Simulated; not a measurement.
# What BLYP and CCSD(T) cost for C3H9ClSi

C3H9ClSi (SMILES CC(C)[SiH2]Cl) has 14 atoms, and is taken here as neutral and with spin multiplicity 1. A run at the CCSD(T)/def2-TZVPP level (303 basis functions) took 8.4 min, on 4 threads of an AMD EPYC 7B13 (Zen 3). Every run below took under ten minutes.

Neighbour distances include: Si–Cl 2.06 Å, Si–C 1.87 Å, C–C 1.53 Å, Si–H 1.48 Å. Single points, computed with an electronic-structure code. Each run used 4 threads of an AMD EPYC 7B13 (Zen 3).

| Method | Basis | Energy (hartree) | Correlation energy (hartree) | HOMO–LUMO gap (eV) | Dipole (D) | Wall time | Notes |
| --- | --- | --- | --- | --- | --- | --- | --- |
| BLYP-D4 | def2-TZVPP (303 functions) | −869.48897 | – | 6.45 | – | 2.5 s |  |
| revPBE-D4 | def2-TZVPP (303 functions) | −869.40144 | – | 6.50 | – | 2.4 s |  |
| B97M-V | def2-TZVPP (303 functions) | −869.36643 | – | 7.10 | – | 8.5 s |  |
| r²SCAN-D4 | def2-TZVPP (303 functions) | −869.42311 | – | 7.12 | 1.92 | 5.0 s | also forces |
| HSE06-D4 | def2-TZVPP (303 functions) | −869.11725 | – | 7.80 | – | 4.1 s |  |
| LC-ωPBE | def2-TZVPP (303 functions) | −869.26944 | – | 13.47 | – | 3.0 s |  |
| PBE0-D4 | def2-TZVPP (303 functions) | −869.14030 | – | 8.58 | – | 3.7 s |  |
| PBE-QIDH | def2-TZVPP (303 functions) | −868.95048 | – | – | – | 7.0 s | 13 frozen orbitals |
| MP2 | def2-QZVPP (581 functions) | −868.34163 | −0.91026 | – | – | 31 s | 13 frozen orbitals |
| RPA@PBE | def2-TZVPP (303 functions) | −868.80687 | −1.45895 | – | – | 6.0 s | 13 frozen orbitals |
| CCSD(T) | def2-TZVPP (303 functions) | −868.35415 | −0.95026 | – | – | 8.4 min | 13 frozen orbitals |

On like hardware and at like settings, PBE-QIDH/def2-TZVPP took about 2.8 times as long as BLYP-D4/def2-TZVPP, RPA@PBE/def2-TZVPP about 2.4 times and CCSD(T)/def2-TZVPP about 200 times. No ratio to BLYP-D4/def2-TZVPP is drawn for r²SCAN-D4/def2-TZVPP or MP2/def2-QZVPP, since the runs differ in settings.

The CCSD(T)/def2-TZVPP run was launched with `dft run in.yaml --threads 4 --pin off --events-out ev --progress --plain --max-ram 10444MiB`.

Each time is the wall time of a single run on a shared host, where other jobs can slow it. The times of the program are those of a development build of December 2026. Unless noted, its times include a search for a lower state from other starts. The results hold for the settings shown, and need not be converged.
